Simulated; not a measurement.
# GeAsH3: results and run times by method

GeAsH3 has 5 atoms, and is taken here as neutral and with spin multiplicity 3, which need not be its ground state. A run at the CCSDT(Q)/cc-pVTZ level (128 basis functions) needed 41 s, on one NVIDIA H100 GPU and 2 threads of an AMD EPYC 7R13 (Zen 3). Every run below took under a minute.

Neighbour distances: Ge–As 2.25 Å, As–H 1.67 Å, Ge–H 1.55 to 1.85 Å. Single points, run with an electronic-structure code. Settings: cc-pVTZ (128 functions); unrestricted.

| Method | Energy (hartree) | Correlation energy (hartree) | Wall time | Hardware | Notes |
| --- | --- | --- | --- | --- | --- |
| PBE | −4314.00462 | – | 2.4 s | 1 × NVIDIA H100 + 2 threads, AMD EPYC 7R13 (Zen 3) |  |
| r²SCAN | −4314.64335 | – | 3.1 s | 1 × NVIDIA H100 + 2 threads, AMD EPYC 7R13 (Zen 3) |  |
| HF | −4311.30012 | – | 4.9 s | 1 thread, AMD EPYC 7R13 (Zen 3) |  |
| B3LYP | −4314.74943 | – | 3.0 s | 1 × NVIDIA H100 + 2 threads, AMD EPYC 7R13 (Zen 3) |  |
| PBE0 | −4314.12430 | – | 2.7 s | 1 × NVIDIA H100 + 2 threads, AMD EPYC 7R13 (Zen 3) |  |
| ωB97M-V | −4314.40281 | – | 3.9 s | 1 × NVIDIA H100 + 2 threads, AMD EPYC 7R13 (Zen 3) |  |
| PBE-QIDH | −4313.36785 | – | 2.7 s | 1 × NVIDIA H100 + 2 threads, AMD EPYC 7R13 (Zen 3) | 28 frozen orbitals |
| RPA@PBE | −4311.71382 | −0.46187 | 2.7 s | 1 × NVIDIA H100 + 2 threads, AMD EPYC 7R13 (Zen 3) | 28 frozen orbitals |
| CCSD(T) | −4311.57934 | −0.27921 | 12 s | 1 × NVIDIA H100 + 2 threads, AMD EPYC 7R13 (Zen 3) | 28 frozen orbitals |
| CCSDT(Q) | −4311.58157 | −0.28144 | 41 s | 1 × NVIDIA H100 + 2 threads, AMD EPYC 7R13 (Zen 3) | 28 frozen orbitals |

No ratio to PBE is drawn for the higher levels, because of searches for a lower state. CCSDT(Q) lies 2.23 millihartree below CCSD(T). A busy host probably lengthened several of these runs.

The CCSDT(Q) run was launched with `dft run in.yaml --threads 2 --pin off --events-out ev --progress --plain --max-ram 16896MiB --backend cuda --devices 0, --max-vram 18GiB`.

Each time is the wall time of a single run on a shared host, where other jobs can slow it. Other jobs may have used the GPU too. The times of the program are those of a development build of December 2026. Unless noted, its times include a search for a lower state from other starts. The results hold for the settings shown, and need not be converged.
